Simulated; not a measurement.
# Timings for C5H8Si: LDA, CCSD(T) and more

C5H8Si (SMILES C=C([SiH3])C#CC) has 14 atoms, and is taken here as neutral and with spin multiplicity 1. A run at the CCSD(T)/def2-TZVPP level (309 basis functions) took 9.2 min, on 4 threads of an Intel Xeon at 2.8 GHz. Every run below took under ten minutes.

Neighbour distances: Si–C 1.88 Å, C–C 1.21 to 1.45 Å, Si–H 1.49 Å, C–H 1.08 to 1.09 Å. Single points, computed with an electronic-structure code. Each one ran with 4 threads of an Intel Xeon at 2.8 GHz.

| Method | Basis | Energy (hartree) | Correlation energy (hartree) | HOMO–LUMO gap (eV) | Dipole (D) | Wall time | Notes |
| --- | --- | --- | --- | --- | --- | --- | --- |
| LDA | def2-TZVPP (309 functions) | −481.82854 | – | 3.92 | – | 1.9 s |  |
| revPBE-D4 | def2-TZVPP (309 functions) | −484.75124 | – | 3.96 | – | 2.7 s |  |
| B97M-V | def2-TZVPP (309 functions) | −484.76780 | – | 4.33 | – | 10 s |  |
| r²SCAN-D4 | def2-TZVPP (309 functions) | −484.68576 | – | 4.27 | 1.16 | 5.5 s | also forces |
| BHLYP-D4 | def2-TZVPP (309 functions) | −484.72421 | – | 7.83 | – | 4.3 s |  |
| HSE06-D4 | def2-TZVPP (309 functions) | −484.45436 | – | 5.12 | – | 4.5 s |  |
| PBE0-D4 | def2-TZVPP (309 functions) | −484.47330 | – | 5.89 | – | 4.0 s |  |
| PBE-QIDH | def2-TZVPP (309 functions) | −484.34636 | – | – | – | 9.0 s | 10 frozen orbitals |
| MP2 | def2-QZVPP (595 functions) | −483.93017 | −0.97744 | – | – | 38 s | 10 frozen orbitals |
| RPA@PBE | def2-TZVPP (309 functions) | −484.41658 | −1.54566 | – | – | 8.5 s | 10 frozen orbitals |
| CCSD(T) | def2-TZVPP (309 functions) | −483.94992 | −1.01442 | – | – | 9.2 min | 10 frozen orbitals |

On like hardware and at like settings, PBE-QIDH/def2-TZVPP took about 4.8 times as long as LDA/def2-TZVPP, RPA@PBE/def2-TZVPP about 4.6 times and CCSD(T)/def2-TZVPP about 300 times. No ratio to LDA/def2-TZVPP is drawn for r²SCAN-D4/def2-TZVPP or MP2/def2-QZVPP, since the runs differ in settings.

The CCSD(T)/def2-TZVPP run was launched with `dft run in.yaml --threads 4 --pin off --events-out ev --progress --plain --max-ram 10444MiB`.

Times are wall-clock times, each measured once on a host shared with other jobs, which makes it rough. The program was a development build of December 2026, and later builds may differ in speed. Unless noted, its times include a search for a lower state from other starts. The results hold for the settings shown, and need not be converged.
